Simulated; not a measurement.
The cost of calculations on Cu3Si

The system is a crystal of composition Cu3Si. A run at the HSE06 level (8 atoms, 6×6×4 k mesh) finished in 46 s, on 8 threads of an Intel Xeon Platinum 8124M (Skylake/Cascade Lake).

Cell: 8 atoms, space group P6_3/mmc, edges of 5.113, 5.113 and 4.081 Å, angles of 90°, 90° and 120°, 11.55 Å³ per atom. Single points with forces and stress, computed with an electronic-structure code. Settings: plane waves to 420 eV with PAW (an earlier set); no spin polarisation.

Method  k mesh    Gap (eV)  Pressure (GPa)  Largest force (eV/Å)  Wall time  Hardware
PBEsol  12×12×14  none      0.0             0.000                 5.5 s      4 threads, AMD EPYC 9R45 (Zen 5)
HSE06   6×6×4     none      5.8             0.041                 46 s       8 threads, Intel Xeon Platinum 8124M (Skylake/Cascade Lake)

No cost ratio is given, since the runs differ in hardware and settings.

The HSE06 run was launched with:
    dft run input.yaml --threads 8 --pin off --max-ram 22528MiB --backend cpu --events-out ev --progress --plain --runs-dir out

Times are wall-clock times, each measured once on a shared host, where other jobs can slow it. The program was a development build of December 2026, and later builds may differ in speed. Results belong to these settings; their convergence is not shown here.
